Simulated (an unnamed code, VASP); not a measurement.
# How long does r²SCAN take for MgPb2P2?

The system is a crystal of composition MgPb2P2. A relaxation of cell and atoms at the r²SCAN+rVV10 level (10 atoms, 6×6×4 k mesh) needed 2.7 min in the unnamed code, on 4 threads of an Arm Neoverse V2.

Starting cell: 10 atoms, space group C2/m, edges of 6.652, 6.652 and 7.362 Å, angles of 96.6°, 96.6° and 130.9°, 23.67 Å³ per atom. Relaxation of cell and atoms, computed with the unnamed code. Settings: plane waves to 500 eV with PAW; a 6×6×4 k mesh; no spin polarisation. r²SCAN+rVV10 took 2.7 min on 4 threads of an Arm Neoverse V2. Result: relaxed volume 24.40 Å³/atom, no gap.

The cell is the same as at the start above. Single point with forces and stress, run with VASP 6.6.1. Settings: plane waves to 600 eV with PAW (Mg, P, Pb_d); a 4×4×4 k mesh; no spin polarisation; PBEsol. Result: no gap, pressure 0.0 GPa, largest force 0.031 eV/Å.

The r²SCAN+rVV10 run was launched with `dft run input.yaml --threads 4 --pin off --max-ram 4608MiB --backend cpu --events-out ev --progress --plain --runs-dir out`.

Each time is the wall time of a single run on a host shared with other jobs, which makes it rough. The unnamed code was a development build of December 2026, and later builds may differ in speed. Results belong to these settings; their convergence is not shown here.
